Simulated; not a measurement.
CH8O2Si2: results and run times by method

CH8O2Si2 (SMILES OC[SiH2][SiH2]O) has 13 atoms, and is taken here as neutral and with spin multiplicity 1. A run at the CCSD(T)/def2-TZVPP level (289 basis functions) finished in 4.3 min, on 4 threads of an Arm Neoverse V2. Every run below took under five minutes.

Neighbour distances include: Si–Si 2.35 Å, Si–O 1.66 Å, Si–C 1.89 Å, C–O 1.42 Å. Single points, run with an electronic-structure code. Each run used 4 threads of an Arm Neoverse V2.

Method     Basis                       Energy (hartree)  Correlation energy (hartree)  HOMO–LUMO gap (eV)  Dipole (D)  Wall time  Notes
PBE-D4     def2-TZVPP (289 functions)  −771.96592        –                             5.19                1.31        2.7 s      also forces
r²SCAN-D4  def2-TZVPP (289 functions)  −772.32813        –                             5.84                1.29        5.5 s      also forces
B3LYP-D4   def2-TZVPP (289 functions)  −772.54552        –                             6.88                1.21        5.5 s      also forces
PBE0-D4    def2-TZVPP (289 functions)  −772.03162        –                             7.29                –           3.4 s
ωB97X-V    def2-TZVPP (289 functions)  −772.32711        –                             11.59               –           9.0 s
B2PLYP     def2-TZVPP (289 functions)  −772.09949        –                             –                   –           6.5 s      13 frozen orbitals
MP2        def2-QZVPP (551 functions)  −771.25239        −0.97436                      –                   –           28 s       13 frozen orbitals
CCSD(T)    def2-TZVPP (289 functions)  −771.24194        −0.99144                      –                   –           4.3 min    13 frozen orbitals

With matching settings and hardware, r²SCAN-D4/def2-TZVPP took about 2.0 times as long as PBE-D4/def2-TZVPP, and B3LYP-D4/def2-TZVPP about 2.0 times. No ratio to PBE-D4/def2-TZVPP is drawn for the other higher levels, since the runs differ in settings.

The CCSD(T)/def2-TZVPP run was launched with:
    dft run in.yaml --threads 4 --pin off --events-out ev --progress --plain --max-ram 10444MiB

Times are wall-clock times, each measured once on a host shared with other jobs, which makes it rough. The times of the program are those of a development build of December 2026. Unless noted, its times include a search for a lower state from other starts. The results hold for the settings shown, and need not be converged.
